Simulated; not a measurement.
How long does CCSD(T) take for NaSiNH2?

NaSiNH2 has 5 atoms, and is taken here as neutral and with spin multiplicity 1. A run at the CCSD(T)/def2-TZVPP level (133 basis functions) took 14 s, on 2 threads of an Arm Neoverse V1.

Neighbour distances: Na–Si 2.93 Å, Si–N 1.72 Å, N–H 1.01 Å. Single points, computed with an electronic-structure code. Settings: def2-TZVPP (133 functions). Hardware for each run: 2 threads of an Arm Neoverse V1.

Method     Energy (hartree)  Correlation energy (hartree)  HOMO–LUMO gap (eV)  Wall time  Notes
PBE-D4     −507.41948        –                             –                   1.6 s
r²SCAN-D4  −507.64793        –                             –                   3.3 s
B3LYP-D4   −507.78627        –                             –                   1.6 s
PBE0-D4    −507.45541        –                             2.34                1.8 s
ωB97M-V    −507.68454        –                             –                   6.5 s
CCSD(T)    −506.93456        −0.54056                      –                   14 s       7 frozen orbitals

At the same numerical settings on the same kind of machine, r²SCAN-D4 took about 2.1 times as long as PBE-D4, ωB97M-V about 4.1 times and CCSD(T) about 8.4 times.

The CCSD(T) run was launched with:
    dft run in.yaml --threads 2 --pin off --events-out ev --progress --plain --max-ram 4352MiB

Each time is the wall time of a single run on a shared host, where other jobs can slow it. The program was a development build of December 2026, and later builds may differ in speed. Unless noted, its times include a search for a lower state from other starts. Results belong to these settings; their convergence is not shown here.
